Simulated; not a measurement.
# Ag7Se at 7 levels of theory: results, times and hardware

Ag7Se has 8 atoms, and is taken here with a charge of +1 and with spin multiplicity 1. A run at the RPA@PBE/def2-TZVP level (328 basis functions) took 67 s, on 4 threads of an Arm Neoverse V1, building on an earlier run. Every run below took under five minutes.

Neighbour distances: Ag–Ag 2.68 to 3.27 Å, Ag–Se 2.47 to 2.76 Å. Single points, run with an electronic-structure code. Settings: def2-TZVP (328 functions); no search from other starts; core potential; started from an earlier run. Each run used 4 threads of an Arm Neoverse V1.

| Method | Energy (hartree) | Correlation energy (hartree) | HOMO–LUMO gap (eV) | Wall time | Notes |
| --- | --- | --- | --- | --- | --- |
| LDA | −3425.38733 | – | 1.42 | 8.0 s |  |
| PBE-D4 | −3430.31004 | – | 1.40 | 17 s | also forces |
| r²SCAN-D4 | −3430.90157 | – | 1.62 | 32 s |  |
| LC-ωPBE | −3430.31464 | – | 6.57 | 20 s |  |
| PBE0-D4 | −3430.24052 | – | 2.75 | 34 s |  |
| MP2 | −3426.36875 | −3.70547 | – | 46 s | 9 frozen orbitals |
| RPA@PBE | −3427.27760 | −4.80503 | – | 67 s | 9 frozen orbitals |

No ratio to PBE-D4 is drawn for the higher levels, since the runs differ in settings.

The RPA@PBE run was launched with `dft run in.yaml --threads 4 --pin off --events-out ev --progress --plain --max-ram 4787MiB`.

Times are wall-clock times, each measured once on a shared host, where other jobs can slow it. The program was a development build of December 2026, and later builds may differ in speed. The results hold for the settings shown, and need not be converged.
